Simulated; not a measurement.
# The cost of calculations on CH4OZn

CH4OZn (SMILES C[O][ZnH]) has 7 atoms, and is taken here as neutral and with spin multiplicity 3, which need not be its ground state. A run at the PBE0/STO-3G level (32 basis functions) needed 9.5 s, on 2 threads of an AMD EPYC 7R13 (Zen 3). Every run below took under a minute.

Neighbour distances: Zn–O 1.69 Å, C–O 1.39 Å, Zn–H 1.45 Å, C–H 1.10 Å. Single point, computed with an electronic-structure code. Settings: def2-SVP (79 functions); unrestricted; no search from other starts. r²SCAN-D4 took 12 s on 1 thread of an Arm Neoverse V1. Result: energy −1894.49181 hartree.

Another geometry was used too. Neighbour distances: Zn–O 1.89 Å, C–O 1.40 Å, Zn–H 1.41 Å, C–H 1.04 to 1.25 Å. The geometry need not be a minimum. Single point with forces, computed with an electronic-structure code. Settings: STO-3G (32 functions); unrestricted; density fitting. PBE0 took 9.5 s on 2 threads of an AMD EPYC 7R13 (Zen 3). Result: energy −1872.47962 hartree, dipole 0.47 D.

The PBE0/STO-3G run was launched with `dft run in.yaml --threads 2 --pin off --events-out ev --progress --plain --max-ram 22528MiB --backend cpu`.

Times are wall-clock times, each measured once on a shared host, where other jobs can slow it. The program was a development build of December 2026, and later builds may differ in speed. Unless noted, its times include a search for a lower state from other starts. Results belong to these settings; their convergence is not shown here.
